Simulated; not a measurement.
# CH2AlBGa at 2 levels of theory: results, times and hardware

CH2AlBGa (SMILES [B]1=[CH][Ga][AlH]1) has 6 atoms, and is taken here as neutral and with spin multiplicity 2. A run at the r²SCAN-D4/def2-SVP level (88 basis functions) finished in 2.5 s, on 2 threads of an Intel Xeon at 2.7 GHz.

Neighbour distances include: Ga–Al 2.88 Å, Ga–C 2.21 Å, Al–B 2.01 Å, B–C 1.38 Å. Single points, run with an electronic-structure code. Settings: unrestricted. Hardware for each run: 2 threads of an Intel Xeon at 2.7 GHz.

| Method | Basis | Energy (hartree) | Wall time | Notes |
| --- | --- | --- | --- | --- |
| r²SCAN-D4 | def2-SVP (88 functions) | −2230.88630 | 2.5 s | no search from other starts |
| HF | STO-3G (39 functions) | −2202.80659 | 11 s |  |

No cost ratio is given, since the runs differ in settings.

The r²SCAN-D4/def2-SVP run was launched with `dft run input.yaml --threads 2 --pin off --max-ram 4350MiB --events-out events.jsonl --progress --plain --runs-dir runs`.

Times are wall-clock times, each measured once on a host shared with other jobs, which makes it rough. The times of the program are those of a development build of December 2026. Unless noted, its times include a search for a lower state from other starts. Results belong to these settings; their convergence is not shown here.
